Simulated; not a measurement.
# C2H5NO: results and run times by method

C2H5NO (SMILES CNC=O) has 9 atoms, and is taken here as neutral and with spin multiplicity 3, which need not be its ground state. A run at the MP2/6-31G* level (66 basis functions) finished in 5.5 s, on 2 threads of an Arm Neoverse V1.

Neighbour distances: C–O 1.21 Å, C–N 1.35 to 1.44 Å, N–H 1.01 Å, C–H 1.09 to 1.11 Å. Single points with forces, run with an electronic-structure code. Settings: restricted open-shell. Each run used 2 threads of an Arm Neoverse V1.

| Method | Basis | Energy (hartree) | Correlation energy (hartree) | Dipole (D) | Wall time | Notes |
| --- | --- | --- | --- | --- | --- | --- |
| PBEsol-D3(BJ) | aug-pcseg-2 (299 functions) | −208.05446 | – | 3.29 | 3.6 min |  |
| MP2 | 6-31G* (66 functions) | −208.32903 | −0.54409 | – | 5.5 s | 4 frozen orbitals |

No ratio is drawn from the two times, since the runs differ in settings.

The MP2/6-31G* run was launched with `dft run in.yaml --threads 2 --pin off --events-out ev --progress --plain --max-ram 4352MiB`.

Times are wall-clock times, each measured once on a host shared with other jobs, which makes it rough. The program was a development build of December 2026, and later builds may differ in speed. Unless noted, its times include a search for a lower state from other starts. Results belong to these settings; their convergence is not shown here.
